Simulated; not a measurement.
# How long does HSE06 take for Zn8Se8?

The system is an interface cell of composition Zn8Se8. A run at the HSE06 level (16 atoms, 6×6×1 k mesh) needed 86 s, on 4 threads of an AMD EPYC 9R45 (Zen 5). Every run below took under five minutes.

Cell: 16 atoms, edges of 4.054, 4.054 and 26.499 Å, angles of 90°, 90° and 120°. Single points with fields on a grid, computed with an electronic-structure code. Settings: plane waves to 420 eV with PAW (an earlier set); no spin polarisation. Each run used 4 threads of an AMD EPYC 9R45 (Zen 5).

| Method | k mesh | Gap (eV) | Largest force (eV/Å) | Wall time | Notes |
| --- | --- | --- | --- | --- | --- |
| PBE-D3(BJ) | 9×9×1 | 1.16 | 0.006 | 9.4 s | also forces |
| HSE06 | 6×6×1 | 2.26 | – | 86 s |  |

No cost ratio is given, since the runs differ in settings.

Another structure of this composition, at the start: 16 atoms, edges of 3.989, 3.989 and 26.053 Å, angles of 90°, 90° and 120°. Relaxation of the atoms and part of the cell, computed with an electronic-structure code. Further output: fields on a grid. Settings: plane waves to 500 eV with PAW (an earlier set); a 9×9×2 k mesh; no spin polarisation. r²SCAN+rVV10 took 2.1 min on 4 threads of an Intel Xeon 6975P-C (Granite Rapids). Result: gap 1.88 eV.

The HSE06 run was launched with `dft run input.yaml --threads 4 --pin off --max-ram 10240MiB --backend cpu --events-out ev --progress --plain --runs-dir out`.

Each time is the wall time of a single run on a shared host, where other jobs can slow it. The program was a development build of December 2026, and later builds may differ in speed. Gaps lie between the cell's highest filled and lowest empty level on the k mesh. The results hold for the settings shown, and need not be converged.
